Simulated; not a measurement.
# Timings for Ga33P31: PBEsol and HSE06

The system is a supercell of composition Ga33P31 with a charge of −2 per cell. A run at the HSE06 level (64 atoms, 1×1×1 shifted k mesh) finished in 21 s, on one NVIDIA GB200 GPU and 8 threads of an Arm Neoverse V2.

Cell: 64 atoms, edges of 10.877 Å, angles of 90°, 20.11 Å³ per atom. Single point with forces, populations and analysis of states, run with an electronic-structure code. Settings: plane waves to 420 eV with PAW; a 1×1×1 shifted k mesh; no spin polarisation; symmetry off. HSE06 took 21 s on one NVIDIA GB200 GPU and 8 threads of an Arm Neoverse V2. Result: gap 2.03 eV, largest force 0.102 eV/Å.

Starting cell: 64 atoms, edges of 10.877 Å, angles of 90°, 20.11 Å³ per atom. Its atoms' positions may differ from those above. Relaxation of the atoms, run with an electronic-structure code. Further output: populations. Settings: plane waves to 420 eV with PAW; a 1×1×1 shifted k mesh; no spin polarisation; symmetry off. PBEsol took 3.3 s on one NVIDIA GB200 GPU and 8 threads of an Arm Neoverse V2. Result: gap 1.27 eV.

The HSE06 run was launched with `dft run in.yaml --threads 8 --pin off --max-ram 118750MiB --runs-dir r --events-out ev --progress --plain --backend cuda --devices 0, --max-vram 170GiB`.

Each time is the wall time of a single run on a host shared with other jobs, which makes it rough. Other jobs may have used the GPU too. The times of the program are those of a development build of December 2026. Gaps lie between the cell's highest filled and lowest empty level on the k mesh. The results hold for the settings shown, and need not be converged.
